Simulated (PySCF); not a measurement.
# What BP86 and CAM-B3LYP cost for C5H12BNO

C5H12BNO (SMILES [BH3-][NH2+]CCC1C=CO1) has 20 atoms, and is taken here as neutral and with spin multiplicity 1. An NMR calculation at the CAM-B3LYP/pcSseg-1 level (196 basis functions) needed 35 s in PySCF, on 1 thread of an Arm Neoverse V2. Every run below took under a minute.

Neighbour distances include: C–O 1.38 to 1.46 Å, C–N 1.46 Å, B–N 1.64 Å, C–C 1.33 to 1.53 Å. NMR calculations, run with PySCF 2.14.0 (with in-house routines). Settings: pcSseg-1 (196 functions); density fitting. Each run used 1 thread of an Arm Neoverse V2.

| Method | Mean C shielding (ppm) | Mean H shielding (ppm) | HOMO–LUMO gap (eV) | Wall time |
| --- | --- | --- | --- | --- |
| BP86 | 89.0 | 28.15 | 4.96 | 39 s |
| CAM-B3LYP | 90.3 | 28.32 | 9.70 | 35 s |

On like hardware and at like settings, CAM-B3LYP took about 0.89 times as long as BP86. A ratio under one can come from fewer iterations or a quieter host.

Each time is the wall time of a single run on a host shared with other jobs, which makes it rough. Results belong to these settings; their convergence is not shown here.
